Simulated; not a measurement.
# The cost of calculations on AlN2H

AlN2H has 4 atoms, and is taken here as neutral and with spin multiplicity 3, which need not be its ground state. A run at the CCSDT(Q)/cc-pVDZ level (51 basis functions) took 4.1 min, on 1 thread of an Arm Neoverse V2. Every run below took under five minutes.

Neighbour distances: Al–N 1.70 to 1.78 Å, N–H 1.01 Å. Single points, run with an electronic-structure code. Each run used 1 thread of an Arm Neoverse V2.

| Method | Basis | Energy (hartree) | Correlation energy (hartree) | Wall time | Notes |
| --- | --- | --- | --- | --- | --- |
| PBE | cc-pVDZ (51 functions) | −352.11632 | – | 3.3 s | unrestricted |
| r²SCAN | cc-pVDZ (51 functions) | −352.29348 | – | 8.5 s | unrestricted |
| HF | cc-pVDZ (51 functions) | −351.27673 | – | 3.5 s | unrestricted |
| B3LYP | cc-pVDZ (51 functions) | −352.39420 | – | 2.8 s | unrestricted |
| HSE06 | cc-pVDZ (51 functions) | −352.11809 | – | 3.7 s | unrestricted |
| PBE0 | cc-pVDZ (51 functions) | −352.12851 | – | 3.3 s | unrestricted |
| PBE-QIDH | cc-pVDZ (51 functions) | −351.98703 | – | 8.0 s | 7 frozen orbitals; unrestricted |
| RPA@PBE | cc-pVDZ (51 functions) | −351.80695 | −0.60085 | 4.0 s | 7 frozen orbitals; unrestricted |
| CCSD(T) | cc-pVDZ (51 functions) | −351.64523 | −0.38048 | 16 s | 7 frozen orbitals; restricted open-shell |
| CCSDT | STO-3G (20 functions) | −347.09395 | −0.16646 | 2.0 s | 7 frozen orbitals; restricted open-shell |
| CCSDT(Q) | cc-pVDZ (51 functions) | −351.65032 | −0.38556 | 4.1 min | 7 frozen orbitals; restricted open-shell |

No ratio to PBE/cc-pVDZ is drawn for the higher levels, because of different settings or searches for a lower state. ⟨S²⟩ of the unrestricted determinant reaches 2.53, against 2.00 for a pure spin state. CCSDT(Q)/cc-pVDZ lies 5.09 millihartree below CCSD(T)/cc-pVDZ. The T1 diagnostic reaches 0.077, so coupled cluster is less dependable here than usual.

The CCSDT(Q)/cc-pVDZ run was launched with `dft run in.yaml --threads 1 --pin off --events-out ev --progress --plain --max-ram 2393MiB`.

Times are wall-clock times, each measured once on a host shared with other jobs, which makes it rough. The program was a development build of December 2026, and later builds may differ in speed. Unless noted, its times include a search for a lower state from other starts. Results belong to these settings; their convergence is not shown here.
